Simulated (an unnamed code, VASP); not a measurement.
# Timings for Mo3Pd: PBE and r²SCAN

The system is a crystal of composition Mo3Pd. A run at the r²SCAN level (4 atoms, 6×6×6 k mesh) finished in 2.3 min in VASP, with 1 MPI rank on an Intel Xeon Platinum 8259CL (Cascade Lake).

Starting cell: 4 atoms, space group Pm-3m, edges of 3.969 Å, angles of 90°, 15.63 Å³ per atom. Relaxation of cell and atoms, run with the unnamed code. Settings: plane waves to 420 eV with PAW; a 12×12×12 k mesh; no spin polarisation; PBE. Result: relaxed volume 15.50 Å³/atom, no gap.

Another cell: 4 atoms, space group Pm-3m, edges of 4.022 Å, angles of 90°, 16.26 Å³ per atom. Single point with fields on a grid, run with VASP 6.6.1. Settings: plane waves to 520 eV with PAW (Mo_sv, Pd); a 6×6×6 k mesh; no spin polarisation. r²SCAN took 2.3 min with 1 MPI rank on an Intel Xeon Platinum 8259CL (Cascade Lake). Result: no gap, pressure −12.9 GPa.

The time of r²SCAN includes a first step with PBE, which took 29 s.

Each step of the r²SCAN run was launched with `mpirun -np 1 vasp_std > vasp.out`.

Times are wall-clock times, each measured once on a shared host, where other jobs can slow it. The unnamed code was a development build of December 2026. Results belong to these settings; their convergence is not shown here.
